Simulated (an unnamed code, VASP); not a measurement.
# The cost of calculations on Be3ZnTe3Se

The system is an interface cell of composition Be3ZnTe3Se. A run at the HSE06 level (8 atoms, 4×4×1 k mesh) took 56 min in VASP, with 1 MPI rank on an Intel Xeon (Emerald Rapids).

Cell: 8 atoms, edges of 3.963, 3.963 and 11.239 Å, angles of 90°. Single points with forces, stress and fields on a grid, run with VASP 6.6.1. Settings: plane waves to 520 eV with PAW (Be, Se, Te, Zn); no spin polarisation. Each one ran with 1 MPI rank on an Intel Xeon (Emerald Rapids).

| Method | k mesh | Gap (eV) | Largest force (eV/Å) | Wall time |
| --- | --- | --- | --- | --- |
| PBEsol | 6×6×2 | 1.70 | 0.012 | 3.1 min |
| HSE06 | 4×4×1 | 2.52 | 0.170 | 56 min |

No ratio is drawn from the two times, since the runs differ in settings. The time of HSE06 includes a first step with PBE, which took 66 s. A busy host probably lengthened the run of HSE06.

The cell is the same as above. Single point with forces, populations and analysis of states, run with the unnamed code. Settings: plane waves to 420 eV with PAW; a 4×4×1 k mesh; no spin polarisation. HSE06 result: gap 2.53 eV, largest force 0.171 eV/Å.

Each step of the HSE06 (VASP) run was launched with `mpirun -np 1 vasp_std > vasp.out`.

Each time is the wall time of a single run on a host shared with other jobs, which makes it rough. The unnamed code was a development build of December 2026. Gaps lie between the cell's highest filled and lowest empty level on the k mesh. The results hold for the settings shown, and need not be converged.
